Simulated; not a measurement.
# GeSi4H12: results and run times by method

GeSi4H12 has 17 atoms, and is taken here as neutral and with spin multiplicity 3, which need not be its ground state. A run at the PBE0-D4/def2-TZVP level (268 basis functions) finished in 4.4 min, on 4 threads of an Intel Xeon at 2.5 GHz. Every run below took under five minutes.

Neighbour distances: Ge–Si 2.38 Å, Si–H 1.49 Å. Single points, computed with an electronic-structure code. Settings: def2-TZVP (268 functions); unrestricted; no search from other starts. Each run used 4 threads of an Intel Xeon at 2.5 GHz.
- PBE-D4 (started from an earlier run): 65 s; energy −3241.10562 hartree
- r²SCAN-D4 (started from an earlier run): 2.2 min; energy −3241.90643 hartree
- PBE0-D4: 4.4 min; energy −3241.27591 hartree

No ratio to PBE-D4 is drawn for r²SCAN-D4 or PBE0-D4, because of different settings or a start from an earlier run.

The PBE0-D4 run was launched with `dft run in.yaml --threads 4 --pin off --events-out ev --progress --plain --max-ram 4787MiB`.

Each time is the wall time of a single run on a host shared with other jobs, which makes it rough. The times of the program are those of a development build of December 2026. The results hold for the settings shown, and need not be converged.
